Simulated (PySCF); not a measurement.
C2H7F3O2Si3 at 2 levels of theory: results, times and hardware

C2H7F3O2Si3 (SMILES O=C([SiH2][SiH2]O[SiH3])C(F)(F)F) has 17 atoms, and is taken here as neutral and with spin multiplicity 1. An NMR calculation at the PBE0/pcSseg-1 level (226 basis functions) needed 2.2 min in PySCF, on 1 thread of an Intel Xeon at 2.5 GHz. Every run below took under five minutes.

Neighbour distances include: Si–Si 2.35 Å, Si–O 1.66 Å, Si–C 1.94 Å, C–F 1.32 to 1.34 Å. NMR calculations, run with PySCF 2.14.0 (with in-house routines). Settings: pcSseg-1 (226 functions); density fitting. Each run used 1 thread of an Intel Xeon at 2.5 GHz.

Method  Mean C shielding (ppm)  Mean H shielding (ppm)  HOMO–LUMO gap (eV)  Wall time  Notes
KT3     20.7                    26.44                   3.17                2.7 min
PBE0    11.1                    26.29                   5.49                2.2 min    continuum solvent, cyclohexane

No ratio is drawn from the two times, since the runs differ in settings.

Each time is the wall time of a single run on a host shared with other jobs, which makes it rough. Results belong to these settings; their convergence is not shown here.
